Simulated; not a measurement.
# What r²SCAN and CCSD(T) cost for C4H4ClNO

C4H4ClNO (SMILES Oc1cc[nH]c1Cl) has 11 atoms, and is taken here as neutral and with spin multiplicity 1. A run at the CCSD(T)/def2-SVP level (122 basis functions) finished in 38 s, on 2 threads of an Intel Xeon at 2.5 GHz (Skylake/Cascade Lake). Every run below took under a minute.

Neighbour distances include: C–Cl 1.72 Å, C–O 1.36 Å, C–N 1.37 to 1.38 Å, C–C 1.38 to 1.43 Å. Single points, run with an electronic-structure code. Each run used 2 threads of an Intel Xeon at 2.5 GHz (Skylake/Cascade Lake).
- MP2 (def2-TZVPP, 284 functions; 11 frozen orbitals): 26 s; energy −743.96142 hartree, correlation energy −1.26327 hartree
- CCSD(T) (def2-SVP, 122 functions; 11 frozen orbitals): 38 s; energy −743.29445 hartree, correlation energy −1.07972 hartree

No ratio is drawn from the two times, since the runs differ in settings.

Another geometry was used too. Neighbour distances include: C–Cl 1.71 Å, C–O 1.36 Å, C–N 1.36 to 1.37 Å, C–C 1.37 to 1.41 Å. Single point, run with an electronic-structure code. Settings: def2-SVP (122 functions); no search from other starts. r²SCAN-D4 took 4.5 s on 2 threads of an Intel Xeon at 2.5 GHz (Skylake/Cascade Lake). Result: energy −744.44637 hartree, HOMO–LUMO gap 4.98 eV.

The CCSD(T)/def2-SVP run was launched with `dft run input.yaml --threads 2 --pin off --max-ram 5220MiB --events-out events.jsonl --progress --plain --runs-dir runs`.

Times are wall-clock times, each measured once on a host shared with other jobs, which makes it rough. The program was a development build of December 2026, and later builds may differ in speed. Unless noted, its times include a search for a lower state from other starts. The results hold for the settings shown, and need not be converged.
